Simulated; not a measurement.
# CH8O3Si2 at 8 levels of theory: results, times and hardware

CH8O3Si2 (SMILES CO[SiH](O)O[SiH3]) has 14 atoms, and is taken here as neutral and with spin multiplicity 1. A run at the CCSD(T)/def2-TZVPP level (320 basis functions) finished in 19 s, on one NVIDIA H100 GPU and 2 threads of an AMD EPYC 7R13 (Zen 3).

Neighbour distances include: Si–O 1.62 to 1.64 Å, C–O 1.41 Å, Si–H 1.48 to 1.49 Å, O–H 0.96 Å. Single points, computed with an electronic-structure code. Each run used one NVIDIA H100 GPU and 2 threads of an AMD EPYC 7R13 (Zen 3).

| Method | Basis | Energy (hartree) | Correlation energy (hartree) | HOMO–LUMO gap (eV) | Dipole (D) | Wall time | Notes |
| --- | --- | --- | --- | --- | --- | --- | --- |
| PBE-D4 | def2-TZVPP (320 functions) | −847.29398 | – | 6.37 | 1.56 | 2.9 s | also forces |
| r²SCAN-D4 | def2-TZVPP (320 functions) | −847.71139 | – | 7.17 | 1.61 | 3.3 s | also forces |
| B3LYP-D4 | def2-TZVPP (320 functions) | −847.96477 | – | 8.37 | 1.61 | 3.7 s | also forces |
| PBE0-D4 | def2-TZVPP (320 functions) | −847.36381 | – | 8.84 | – | 2.9 s |  |
| ωB97X-V | def2-TZVPP (320 functions) | −847.71872 | – | 13.33 | – | 4.8 s |  |
| B2PLYP | def2-TZVPP (320 functions) | −847.47725 | – | – | – | 3.5 s | 14 frozen orbitals |
| MP2 | def2-QZVPP (608 functions) | −846.57279 | −1.21352 | – | – | 7.0 s | 14 frozen orbitals |
| CCSD(T) | def2-TZVPP (320 functions) | −846.53864 | −1.21219 | – | – | 19 s | 14 frozen orbitals |

No ratio to PBE-D4/def2-TZVPP is drawn for the higher levels, because of different settings or a GPU on a shared host.

The CCSD(T)/def2-TZVPP run was launched with `dft run in.yaml --threads 2 --pin off --events-out ev --progress --plain --max-ram 22528MiB --backend cuda --devices 0, --max-vram 18GiB`.

Each time is the wall time of a single run on a host shared with other jobs, which makes it rough. Other jobs may have used the GPU too. The times of the program are those of a development build of December 2026. Unless noted, its times include a search for a lower state from other starts. Results belong to these settings; their convergence is not shown here.
